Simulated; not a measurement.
# How long does r²SCAN take for C3H8BF?

C3H8BF (SMILES CCCBF) has 13 atoms, and is taken here as neutral and with spin multiplicity 3, which need not be its ground state. A run at the r²SCAN-D4/def2-SVP level (110 basis functions) finished in 3.6 s, on 2 threads of an Intel Xeon at 2.7 GHz. Every run below took under a minute.

Neighbour distances include: B–F 1.32 Å, C–C 1.52 to 1.53 Å, B–C 1.58 Å, C–H 1.09 to 1.10 Å. Single point, run with an electronic-structure code. Settings: def2-SVP (110 functions); unrestricted; no search from other starts. r²SCAN-D4 took 3.6 s on 2 threads of an Intel Xeon at 2.7 GHz. Result: energy −243.36074 hartree.

Another geometry was used too. Neighbour distances include: B–F 1.33 Å, C–C 1.52 to 1.53 Å, B–C 1.56 Å, C–H 1.09 to 1.10 Å. Single point with forces, computed with an electronic-structure code. Settings: ANO-RCC-VTZP (262 functions); unrestricted; no search from other starts. wPBEh took 14 s on 4 threads of an Arm Neoverse V1. Result: energy −243.66705 hartree, dipole 2.57 D.

The r²SCAN-D4/def2-SVP run was launched with `dft run input.yaml --threads 2 --pin off --max-ram 4350MiB --events-out events.jsonl --progress --plain --runs-dir runs`.

Times are wall-clock times, each measured once on a host shared with other jobs, which makes it rough. The program was a development build of December 2026, and later builds may differ in speed. The results hold for the settings shown, and need not be converged.
